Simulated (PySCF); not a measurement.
# C5H6F2O: results and run times by method

C5H6F2O (SMILES FCC1=CCOC1F) has 14 atoms, and is taken here as neutral and with spin multiplicity 1. An NMR calculation at the PBE0/cc-pVDZ level (142 basis functions) needed 17 s in PySCF, on 1 thread of an Arm Neoverse V1.

Neighbour distances: C–F 1.37 to 1.40 Å, C–O 1.37 to 1.43 Å, C–C 1.33 to 1.51 Å, C–H 1.07 to 1.10 Å. NMR calculations with field gradients, run with PySCF 2.14.0 (with in-house routines). Settings: cc-pVDZ (142 functions); density fitting. Hardware for each run: 1 thread of an Arm Neoverse V1.

| Method | Mean C shielding (ppm) | Mean H shielding (ppm) | HOMO–LUMO gap (eV) | Wall time |
| --- | --- | --- | --- | --- |
| B97-D | 88.0 | 26.23 | 5.43 | 25 s |
| PBE0 | 90.9 | 26.20 | 7.59 | 17 s |

At the same numerical settings on the same kind of machine, PBE0 took about 0.66 times as long as B97-D. A ratio under one can come from fewer iterations or a quieter host.

Times are wall-clock times, each measured once on a shared host, where other jobs can slow it. The results hold for the settings shown, and need not be converged.
